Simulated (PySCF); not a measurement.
CH5BCl3N: results and run times by method

CH5BCl3N (SMILES [NH3+][BH2-]C(Cl)(Cl)Cl) has 11 atoms, and is taken here as neutral and with spin multiplicity 1. An NMR calculation at the B3LYP/pcSseg-1 level (148 basis functions) needed 14 s in PySCF, on 1 thread of an Arm Neoverse V1.

Neighbour distances include: C–Cl 1.76 to 1.81 Å, B–N 1.61 Å, B–C 1.62 Å, N–H 1.02 Å. NMR calculations, run with PySCF 2.14.0 (with in-house routines). Settings: pcSseg-1 (148 functions); density fitting. Hardware for each run: 1 thread of an Arm Neoverse V1.

Method     Mean C shielding (ppm)  Mean H shielding (ppm)  HOMO–LUMO gap (eV)  Wall time
KT3        50.5                    28.39                   5.36                19 s
PBE        40.9                    28.27                   5.34                19 s
B3LYP      42.8                    28.49                   7.29                14 s
CAM-B3LYP  53.0                    28.47                   10.38               19 s
PBE0       53.8                    28.36                   7.77                13 s

With matching settings and hardware, PBE0 took about 0.67 times as long as PBE. A ratio under one can come from fewer iterations or a quieter host.

Times are wall-clock times, each measured once on a shared host, where other jobs can slow it. Results belong to these settings; their convergence is not shown here.
